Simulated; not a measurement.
How long does r²SCAN take for C5H5FO2?

C5H5FO2 (SMILES FC1=COC=CCO1) has 13 atoms, and is taken here as neutral and with spin multiplicity 1. A run at the r²SCAN-D4/def2-SVP level (137 basis functions) needed 1.6 s, on 4 threads of an Intel Xeon Platinum 8259CL (Cascade Lake). Every run below took under ten seconds.

Neighbour distances: C–F 1.35 Å, C–O 1.34 to 1.43 Å, C–C 1.33 to 1.50 Å, C–H 1.08 to 1.10 Å. Single points, computed with an electronic-structure code. Hardware for each run: 4 threads of an Intel Xeon Platinum 8259CL (Cascade Lake).

Method     Basis                     Energy (hartree)  Wall time  Notes
r²SCAN-D4  def2-SVP (137 functions)  −443.19242        1.6 s      no search from other starts
HF         STO-3G (45 functions)     −435.58592        0.24 s

No ratio is drawn from the two times, since the runs differ in settings.

The r²SCAN-D4/def2-SVP run was launched with:
    dft run input.yaml --threads 4 --pin off --max-ram 7830MiB --events-out events.jsonl --progress --plain --runs-dir runs

Times are wall-clock times, each measured once on a shared host, where other jobs can slow it. The program was a development build of December 2026, and later builds may differ in speed. Unless noted, its times include a search for a lower state from other starts. Results belong to these settings; their convergence is not shown here.
